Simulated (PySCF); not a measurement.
# How long does PBE0 take for C8H9?

C8H9 (SMILES [CH2-]c1cccc(C)c1) has 17 atoms, and is taken here with a charge of −1 and with spin multiplicity 1. A TDDFT calculation at the PBE0/def2-SVPD level (232 basis functions) finished in 21 s in PySCF, on 1 thread of an AMD EPYC 9R45 (Zen 5). Every run below took under a minute.

Neighbour distances: C–C 1.38 to 1.51 Å, C–H 1.09 to 1.10 Å. TDDFT calculation with polarisability, run with PySCF 2.14.0 (with in-house routines). Settings: def2-SVPD (232 functions); density fitting. PBE0 (6 singlets) took 21 s on 1 thread of an AMD EPYC 9R45 (Zen 5). Result: lowest singlet excitation 2.55 eV, HOMO–LUMO gap 3.34 eV.

The geometry is the same as above. Single point, computed with PySCF 2.14.0 (with in-house routines). Settings: ma-def2-TZVP (334 functions); density fitting; continuum solvent, acetonitrile. ωB97X-D3(BJ) took 24 s on 1 thread of an AMD EPYC 9R45 (Zen 5). Result: energy −310.60685 hartree, HOMO–LUMO gap 6.88 eV.

Times are wall-clock times, each measured once on a host shared with other jobs, which makes it rough. Results belong to these settings; their convergence is not shown here.
